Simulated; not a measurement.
# C2H6BrGa at 3 levels of theory: results, times and hardware

C2H6BrGa has 10 atoms, and is taken here with a charge of +1 and with spin multiplicity 2. A run at the PBE0-D4/def2-TZVP level (194 basis functions) needed 4.6 s, on 4 threads of an Arm Neoverse V2, building on an earlier run. Every run below took under ten seconds.

Neighbour distances: Ga–Br 2.32 Å, Ga–C 1.96 Å, C–H 1.10 Å. Single points, run with an electronic-structure code. Settings: def2-TZVP (194 functions); unrestricted; no search from other starts; started from an earlier run. Each run used 4 threads of an Arm Neoverse V2.

| Method | Energy (hartree) | Wall time |
| --- | --- | --- |
| PBE-D4 | −4577.80428 | 2.8 s |
| r²SCAN-D4 | −4578.51483 | 7.0 s |
| PBE0-D4 | −4577.93781 | 4.6 s |

No ratio to PBE-D4 is drawn for r²SCAN-D4 or PBE0-D4, because of a start from an earlier run.

The PBE0-D4 run was launched with `dft run in.yaml --threads 4 --pin off --events-out ev --progress --plain --max-ram 3916MiB`.

Each time is the wall time of a single run on a shared host, where other jobs can slow it. The times of the program are those of a development build of December 2026. The results hold for the settings shown, and need not be converged.
